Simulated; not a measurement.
# How long does CCSD(T) take for CH3O2?

CH3O2 (SMILES C=O.[OH-]) has 6 atoms, and is taken here with a charge of −1 and with spin multiplicity 1. A run at the CCSD(T)/def2-TZVPPD level (168 basis functions) took 27 s, on 2 threads of an Arm Neoverse V1. Every run below took under a minute.

Neighbour distances: C–O 1.30 Å, O–H 0.96 Å, C–H 1.13 Å. No bond of normal length joins HO and CH2O, which come within 1.86 Å. Single points, run with an electronic-structure code. Settings: def2-TZVPPD (168 functions). Hardware for each run: 2 threads of an Arm Neoverse V1.
- PBE-D4: 1.3 s; energy −190.22669 hartree
- r²SCAN-D4: 2.4 s; energy −190.32586 hartree
- B3LYP-D4: 1.6 s; energy −190.43585 hartree
- PBE0-D4: 1.5 s; energy −190.21103 hartree, HOMO–LUMO gap 5.17 eV
- ωB97M-V: 4.7 s; energy −190.35370 hartree
- CCSD(T) (3 frozen orbitals): 27 s; energy −190.08097 hartree, correlation energy −0.72926 hartree

At the same numerical settings on the same kind of machine, r²SCAN-D4 took about 1.8 times as long as PBE-D4, ωB97M-V about 3.6 times and CCSD(T) about 20 times.

The CCSD(T) run was launched with `dft run in.yaml --threads 2 --pin off --events-out ev --progress --plain --max-ram 5222MiB`.

Each time is the wall time of a single run on a host shared with other jobs, which makes it rough. The times of the program are those of a development build of December 2026. Unless noted, its times include a search for a lower state from other starts. Results belong to these settings; their convergence is not shown here.
